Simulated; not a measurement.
# What PBE and CCSD(T) cost for CH7ClGe

CH7ClGe has 10 atoms, and is taken here as neutral and with spin multiplicity 1. A run at the CCSD(T)/def2-TZVPP level (219 basis functions) finished in 88 s, on 4 threads of an Arm Neoverse V2. Every run below took under five minutes.

Neighbour distances: Ge–Cl 2.72 Å, Ge–C 2.25 Å, Ge–H 1.52 to 1.56 Å, C–H 1.09 to 1.25 Å. The geometry comes from a search for a transition state. Single points, computed with an electronic-structure code. Each one ran with 4 threads of an Arm Neoverse V2.

| Method | Basis | Energy (hartree) | Correlation energy (hartree) | HOMO–LUMO gap (eV) | Wall time | Notes |
| --- | --- | --- | --- | --- | --- | --- |
| BLYP-D4 | def2-TZVPP (219 functions) | −2579.50970 | – | – | 1.6 s |  |
| PBE-D4 | def2-TZVPP (219 functions) | −2578.91791 | – | – | 1.6 s |  |
| B97M-V | def2-TZVPP (219 functions) | −2578.97690 | – | – | 7.0 s |  |
| r²SCAN-D4 | def2-TZVPP (219 functions) | −2579.41726 | – | – | 3.4 s |  |
| HF | STO-3G (39 functions) | −2547.67637 | – | – | 0.10 s |  |
| B3LYP-D4 | def2-TZVPP (219 functions) | −2579.56276 | – | – | 2.1 s |  |
| PBE0-D4 | def2-TZVPP (219 functions) | −2579.01867 | – | 5.88 | 2.5 s |  |
| ωB97M-V | def2-TZVPP (219 functions) | −2579.29302 | – | – | 7.0 s |  |
| B2PLYP | def2-TZVPP (219 functions) | −2578.93164 | – | – | 4.3 s | 15 frozen orbitals |
| MP2 | def2-QZVPP (426 functions) | −2577.78308 | −0.97415 | – | 18 s | 15 frozen orbitals |
| RPA@PBE | def2-TZVPP (219 functions) | −2577.83463 | −1.14093 | – | 4.0 s | 15 frozen orbitals |
| CCSD(T) | def2-TZVPP (219 functions) | −2577.49872 | −0.74797 | – | 88 s | 15 frozen orbitals |

On like hardware and at like settings, B2PLYP/def2-TZVPP took about 2.7 times as long as PBE-D4/def2-TZVPP, RPA@PBE/def2-TZVPP about 2.5 times and CCSD(T)/def2-TZVPP about 55 times. No ratio to PBE-D4/def2-TZVPP is drawn for MP2/def2-QZVPP, since the runs differ in settings.

The CCSD(T)/def2-TZVPP run was launched with `dft run in.yaml --threads 4 --pin off --events-out ev --progress --plain --max-ram 9574MiB`.

Each time is the wall time of a single run on a shared host, where other jobs can slow it. The times of the program are those of a development build of December 2026. Unless noted, its times include a search for a lower state from other starts. Results belong to these settings; their convergence is not shown here.
